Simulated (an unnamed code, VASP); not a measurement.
# What r²SCAN cost for Ba2ZrS4

The system is a crystal of composition Ba2ZrS4. A relaxation of cell and atoms at the r²SCAN+rVV10 level (7 atoms, 4×4×6 k mesh) took 1.9 h in VASP, with 1 MPI rank on an AMD EPYC (Zen 5).

Starting cell: 7 atoms, space group P4/mmm, edges of 7.220, 7.220 and 3.953 Å, angles of 90°, 29.44 Å³ per atom. Relaxation of cell and atoms, computed with VASP 6.6.1. Settings: plane waves to 550 eV with PAW (Ba_sv, S, Zr_sv); a 4×4×6 k mesh; no spin polarisation. r²SCAN+rVV10 took 1.9 h with 1 MPI rank on an AMD EPYC (Zen 5). Result: relaxed volume 30.97 Å³/atom, no gap.

The time of r²SCAN+rVV10 includes a first relaxation with PBE, which took 34 min.

Starting cell: 14 atoms, space group P1, edges of 7.207, 7.274 and 7.894 Å, angles of 91.2°, 90.9° and 88.7°, 29.54 Å³ per atom. Relaxation of cell and atoms, run with the unnamed code. Settings: plane waves to 420 eV with PAW; a 4×4×2 k mesh; no spin polarisation; PBEsol. Result: relaxed volume 29.24 Å³/atom, no gap.

A busy host probably lengthened the run of PBEsol.

Each step of the r²SCAN+rVV10 run was launched with `mpirun -np 1 vasp_std > vasp.out`.

Times are wall-clock times, each measured once on a host shared with other jobs, which makes it rough. The results hold for the settings shown, and need not be converged.
